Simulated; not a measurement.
# ZrH3S3Cl at 8 levels of theory: results, times and hardware

ZrH3S3Cl has 8 atoms, and is taken here with a charge of +1 and with spin multiplicity 2. A run at the CCSD(T)/def2-TZVPP level (266 basis functions) finished in 41 s, on one NVIDIA H100 GPU and 2 threads of an AMD EPYC 7R13 (Zen 3). Every run below took under five minutes.

Neighbour distances: Zr–Cl 2.33 Å, Zr–S 2.42 to 2.43 Å, S–H 1.35 Å. Single points, run with an electronic-structure code. Settings: unrestricted; core potential.

| Method | Basis | Energy (hartree) | Correlation energy (hartree) | Wall time | Hardware | Notes |
| --- | --- | --- | --- | --- | --- | --- |
| PBE-D4 | def2-TZVPP (266 functions) | −1702.90869 | – | 44 s | 2 threads, AMD EPYC 7R13 (Zen 3) |  |
| r²SCAN-D4 | def2-TZVPP (266 functions) | −1703.49881 | – | 86 s | 2 threads, AMD EPYC 7R13 (Zen 3) |  |
| B3LYP-D4 | def2-TZVPP (266 functions) | −1703.67377 | – | 61 s | 2 threads, AMD EPYC 7R13 (Zen 3) |  |
| PBE0-D4 | def2-TZVPP (266 functions) | −1702.99720 | – | 55 s | 2 threads, AMD EPYC 7R13 (Zen 3) |  |
| ωB97M-V | def2-TZVPP (266 functions) | −1703.37425 | – | 3.2 min | 2 threads, AMD EPYC 7R13 (Zen 3) |  |
| B2PLYP | def2-TZVPP (266 functions) | −1702.96933 | – | 1.9 min | 2 threads, AMD EPYC 7R13 (Zen 3) | 20 frozen orbitals |
| MP2 | def2-QZVPP (451 functions) | −1701.52933 | −1.15493 | 36 s | 1 × NVIDIA H100 + 2 threads, AMD EPYC 7R13 (Zen 3) | 20 frozen orbitals |
| CCSD(T) | def2-TZVPP (266 functions) | −1701.48398 | −1.16065 | 41 s | 1 × NVIDIA H100 + 2 threads, AMD EPYC 7R13 (Zen 3) | 20 frozen orbitals |

No ratio to PBE-D4/def2-TZVPP is drawn for the higher levels, because of different hardware or settings or searches for a lower state. A busy host probably lengthened the run of CCSD(T)/def2-TZVPP.

The CCSD(T)/def2-TZVPP run was launched with `dft run in.yaml --threads 2 --pin off --events-out ev --progress --plain --max-ram 32768MiB --backend cuda --devices 0, --max-vram 18GiB`.

Times are wall-clock times, each measured once on a shared host, where other jobs can slow it. Other jobs may have used the GPU too. The program was a development build of December 2026, and later builds may differ in speed. Unless noted, its times include a search for a lower state from other starts. The results hold for the settings shown, and need not be converged.
